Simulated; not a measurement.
# Timings for C2H4BBr: BLYP, CCSD(T) and more

C2H4BBr (SMILES C=CBBr) has 8 atoms, and is taken here as neutral and with spin multiplicity 1. A run at the CCSD(T)/def2-TZVPP level (197 basis functions) took 70 s, on 2 threads of an Intel Xeon Platinum 8259CL (Cascade Lake).

Neighbour distances include: B–Br 1.91 Å, C–C 1.34 Å, B–C 1.53 Å, C–H 1.09 Å. Single points, run with an electronic-structure code. Each run used 2 threads of an Intel Xeon Platinum 8259CL (Cascade Lake).

| Method | Basis | Energy (hartree) | Correlation energy (hartree) | HOMO–LUMO gap (eV) | Dipole (D) | Wall time | Notes |
| --- | --- | --- | --- | --- | --- | --- | --- |
| BLYP-D4 | def2-TZVPP (197 functions) | −2677.65497 | – | 3.66 | – | 2.4 s |  |
| revPBE-D4 | def2-TZVPP (197 functions) | −2677.43432 | – | 3.67 | – | 2.5 s |  |
| B97M-V | def2-TZVPP (197 functions) | −2677.22140 | – | 4.28 | – | 9.0 s |  |
| r²SCAN-D4 | def2-TZVPP (197 functions) | −2677.58702 | – | 4.11 | 2.07 | 4.8 s | also forces |
| HSE06-D4 | def2-TZVPP (197 functions) | −2677.23709 | – | 5.04 | – | 3.8 s |  |
| PBE0-D4 | def2-TZVPP (197 functions) | −2677.23956 | – | 5.82 | – | 3.2 s |  |
| ωB97X-V | def2-TZVPP (197 functions) | −2677.40279 | – | 10.37 | – | 9.0 s |  |
| PBE-QIDH | def2-TZVPP (197 functions) | −2676.90920 | – | – | – | 6.5 s | 12 frozen orbitals |
| MP2 | def2-QZVPP (380 functions) | −2676.31110 | −1.03837 | – | – | 25 s | 12 frozen orbitals |
| RPA@PBE | def2-TZVPP (197 functions) | −2676.29936 | −1.12429 | – | – | 6.0 s | 12 frozen orbitals |
| CCSD(T) | def2-TZVPP (197 functions) | −2675.97451 | −0.75554 | – | – | 70 s | 12 frozen orbitals |

With matching settings and hardware, PBE-QIDH/def2-TZVPP took about 2.8 times as long as BLYP-D4/def2-TZVPP, RPA@PBE/def2-TZVPP about 2.5 times and CCSD(T)/def2-TZVPP about 30 times. No ratio to BLYP-D4/def2-TZVPP is drawn for r²SCAN-D4/def2-TZVPP or MP2/def2-QZVPP, since the runs differ in settings.

The CCSD(T)/def2-TZVPP run was launched with `dft run in.yaml --threads 2 --pin off --events-out ev --progress --plain --max-ram 4352MiB`.

Each time is the wall time of a single run on a host shared with other jobs, which makes it rough. The program was a development build of December 2026, and later builds may differ in speed. Unless noted, its times include a search for a lower state from other starts. The results hold for the settings shown, and need not be converged.
